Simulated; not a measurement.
# In15GaP16: results and run times by method

The system is a supercell of composition In15GaP16 with a charge of +1 per cell. A run at the HSE06 level (32 atoms, 1×1×1 shifted k mesh) finished in 3.4 min, on 8 threads of an Arm Neoverse V1, building on an earlier run. Every run below took under five minutes.

Cell: 32 atoms, edges of 10.233 Å, angles of 109.5°, 25.78 Å³ per atom. Single points with forces, run with an electronic-structure code. Settings: a 1×1×1 shifted k mesh; spin-polarised; total moment held.

| Method | Basis | Gap (eV) | Largest force (eV/Å) | Net moment (μB) | Wall time | Hardware | Notes |
| --- | --- | --- | --- | --- | --- | --- | --- |
| PBE | PAW (an earlier set), 550 eV | 0.02 | 0.013 | 1.00 | 18 s | 8 threads, Arm Neoverse V1 |  |
| r²SCAN | PAW (an earlier set), 500 eV | 0.04 | 0.037 | 1.00 | 27 s | 8 threads, Arm Neoverse V1 |  |
| HSE06 | PAW (an earlier set), 420 eV | – | 0.066 | – | 3.4 min | 8 threads, Arm Neoverse V1 | started from an earlier run; also populations, field gradients and analysis of states |
| HSE06 | PAW (an earlier set), 420 eV | – | 0.066 | – | 58 s | 1 × NVIDIA H100 + 2 threads, AMD EPYC 7R13 (Zen 3) | started from an earlier run; also populations, field gradients and analysis of states |

No ratio to PBE is drawn for r²SCAN, HSE06 (CPU) or HSE06 (GPU), since the runs differ in hardware or settings. At one k point in this cell, the results of HSE06 (CPU) and HSE06 (GPU) may be off.

The HSE06 (CPU) run was launched with `dft run input.yaml --threads 8 --pin off --max-ram 19783MiB --backend cpu --events-out ev --progress --plain --runs-dir out`.

Times are wall-clock times, each measured once on a host shared with other jobs, which makes it rough. Other jobs may have used the GPU too. The program was a development build of December 2026, and later builds may differ in speed. With spin, its times can include a search for a lower state. Gaps lie between the cell's highest filled and lowest empty level on the k mesh. The 1×1×1 mesh is coarse, and a denser one would cost more. Results belong to these settings; their convergence is not shown here.
